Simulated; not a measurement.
# What HF and r²SCAN cost for CH6ClInSn

CH6ClInSn has 10 atoms, and is taken here as neutral and with spin multiplicity 1. A run at the r²SCAN-D4/def2-SVP level (114 basis functions) took 1.8 s, on 2 threads of an Intel Xeon Platinum 8488C (Sapphire Rapids). Every run below took under ten seconds.

Neighbour distances include: Sn–Cl 2.66 Å, In–Cl 2.35 Å, In–C 2.21 Å, Sn–H 1.77 Å. Single points, computed with an electronic-structure code. Each one ran with 2 threads of an Intel Xeon Platinum 8488C (Sapphire Rapids).
- r²SCAN-D4 (def2-SVP, 114 functions; no search from other starts; core potential): 1.8 s; energy −906.25945 hartree, HOMO–LUMO gap 2.47 eV
- HF (STO-3G, 74 functions): 1.2 s; energy −12141.67903 hartree

No cost ratio is given, since the runs differ in settings.

The r²SCAN-D4/def2-SVP run was launched with `dft run input.yaml --threads 2 --pin off --max-ram 4350MiB --events-out events.jsonl --progress --plain --runs-dir runs`.

Each time is the wall time of a single run on a host shared with other jobs, which makes it rough. The program was a development build of December 2026, and later builds may differ in speed. Unless noted, its times include a search for a lower state from other starts. The results hold for the settings shown, and need not be converged.
